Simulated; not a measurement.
# What HF and r²SCAN cost for C3H5FGeN2

C3H5FGeN2 (SMILES Fc1n[c]([GeH3])c[nH]1) has 12 atoms, and is taken here as neutral and with spin multiplicity 1. A run at the r²SCAN-D4/def2-SVP level (141 basis functions) needed 2.1 s, on 2 threads of an Intel Xeon 6975P-C (Granite Rapids). Every run below took under ten seconds.

Neighbour distances include: Ge–C 1.93 Å, C–F 1.32 Å, C–N 1.29 to 1.37 Å, C–C 1.36 Å. Single points, computed with an electronic-structure code. Each one ran with 2 threads of an Intel Xeon 6975P-C (Granite Rapids).

| Method | Basis | Energy (hartree) | HOMO–LUMO gap (eV) | Wall time | Notes |
| --- | --- | --- | --- | --- | --- |
| r²SCAN-D4 | def2-SVP (141 functions) | −2402.97831 | 5.51 | 2.1 s | no search from other starts |
| HF | STO-3G (53 functions) | −2372.39736 | – | 0.34 s |  |

No cost ratio is given, since the runs differ in settings.

The r²SCAN-D4/def2-SVP run was launched with `dft run input.yaml --threads 2 --pin off --max-ram 5220MiB --events-out events.jsonl --progress --plain --runs-dir runs`.

Each time is the wall time of a single run on a shared host, where other jobs can slow it. The times of the program are those of a development build of December 2026. Unless noted, its times include a search for a lower state from other starts. The results hold for the settings shown, and need not be converged.
